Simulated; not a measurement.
# C5H15AsSi: results and run times by method

C5H15AsSi has 22 atoms, and is taken here with a charge of −1 and with spin multiplicity 2. A run at the HSE06-D3(BJ)-ATM/aug-cc-pVDZ level (313 basis functions) took 31 s, on one NVIDIA H100 GPU and 4 threads of an AMD EPYC 7R13 (Zen 3). Every run below took under a minute.

Neighbour distances include: Si–As 2.36 Å, C–As 1.98 to 2.00 Å, C–C 1.52 Å, Si–H 1.49 Å. Single points with forces, computed with an electronic-structure code. Settings: unrestricted. Hardware for each run: one NVIDIA H100 GPU and 4 threads of an AMD EPYC 7R13 (Zen 3).
- HSE06-D3(BJ)-ATM (aug-cc-pVDZ, 313 functions): 31 s; energy −2724.26275 hartree
- ωB97X-V (def2-TZVP, 330 functions): 18 s; energy −2724.63823 hartree

No cost ratio is given, since the runs differ in settings.

The HSE06-D3(BJ)-ATM/aug-cc-pVDZ run was launched with `dft run in.yaml --threads 4 --pin off --events-out ev --progress --plain --max-ram 66560MiB --backend cuda --devices 0, --max-vram 37GiB`.

Each time is the wall time of a single run on a shared host, where other jobs can slow it. Other jobs may have used the GPU too. The times of the program are those of a development build of December 2026. Unless noted, its times include a search for a lower state from other starts. Results belong to these settings; their convergence is not shown here.
